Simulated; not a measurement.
# The cost of calculations on B2H2O2F4

B2H2O2F4 (SMILES [OH+]=[B-](F)[OH+][B-](F)(F)F) has 10 atoms, and is taken here as neutral and with spin multiplicity 1. A run at the CCSD(T)/def2-SVP level (122 basis functions) finished in 49 s, on 2 threads of an Arm Neoverse V1. Every run below took under a minute.

Neighbour distances: B–F 1.32 to 1.37 Å, B–O 1.32 to 1.74 Å, O–H 0.97 Å. Single points, run with an electronic-structure code. Hardware for each run: 2 threads of an Arm Neoverse V1.

| Method | Basis | Energy (hartree) | Correlation energy (hartree) | HOMO–LUMO gap (eV) | Dipole (D) | Wall time | Notes |
| --- | --- | --- | --- | --- | --- | --- | --- |
| PBE0 | def2-SVPD (194 functions) | −600.07187 | – | 10.50 | 2.28 | 9.0 s | also forces |
| MP2 | def2-TZVPP (276 functions) | −600.33355 | −1.66366 | – | – | 11 s | 8 frozen orbitals |
| CCSD(T) | def2-SVP (122 functions) | −599.24428 | −1.31623 | – | – | 49 s | 8 frozen orbitals |

No ratio to PBE0/def2-SVPD is drawn for MP2/def2-TZVPP or CCSD(T)/def2-SVP, since the runs differ in settings.

Another geometry was used too. Neighbour distances: B–F 1.32 to 1.34 Å, B–O 1.31 to 1.84 Å, O–H 0.96 Å. Single point, computed with an electronic-structure code. Settings: def2-SVP (122 functions); no search from other starts. r²SCAN-D4 took 2.9 s on 2 threads of an Arm Neoverse V1. Result: energy −600.35625 hartree, HOMO–LUMO gap 9.27 eV.

The CCSD(T)/def2-SVP run was launched with `dft run input.yaml --threads 2 --pin off --max-ram 5220MiB --events-out events.jsonl --progress --plain --runs-dir runs`.

Times are wall-clock times, each measured once on a host shared with other jobs, which makes it rough. The program was a development build of December 2026, and later builds may differ in speed. Unless noted, its times include a search for a lower state from other starts. Results belong to these settings; their convergence is not shown here.
